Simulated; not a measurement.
# What r²SCAN and PBE0 cost for C3H9InO2

C3H9InO2 (SMILES CC[CH2][In]([OH])[OH]) has 15 atoms, and is taken here as neutral and with spin multiplicity 3, which need not be its ground state. A run at the PBE0/def2-SVPD level (210 basis functions) took 2.7 min, on 2 threads of an Arm Neoverse V2. Every run below took under five minutes.

Neighbour distances include: In–O 2.01 Å, In–C 2.15 Å, C–C 1.52 to 1.53 Å, O–H 0.96 Å. Single point, run with an electronic-structure code. Settings: def2-SVPD (210 functions); unrestricted; core potential. PBE0 took 2.7 min on 2 threads of an Arm Neoverse V2. Result: energy −459.66855 hartree.

Another geometry was used too. Neighbour distances include: In–O 1.97 Å, In–C 2.23 Å, C–C 1.51 to 1.53 Å, O–H 0.96 Å. Single point, run with an electronic-structure code. Settings: def2-SVP (141 functions); unrestricted; no search from other starts; core potential. r²SCAN-D4 took 10 s on 2 threads of an Arm Neoverse V2. Result: energy −459.87457 hartree.

The PBE0/def2-SVPD run was launched with `dft run input.yaml --threads 2 --pin off --max-ram 6090MiB --events-out events.jsonl --progress --plain --runs-dir runs`.

Each time is the wall time of a single run on a host shared with other jobs, which makes it rough. The program was a development build of December 2026, and later builds may differ in speed. Unless noted, its times include a search for a lower state from other starts. The results hold for the settings shown, and need not be converged.
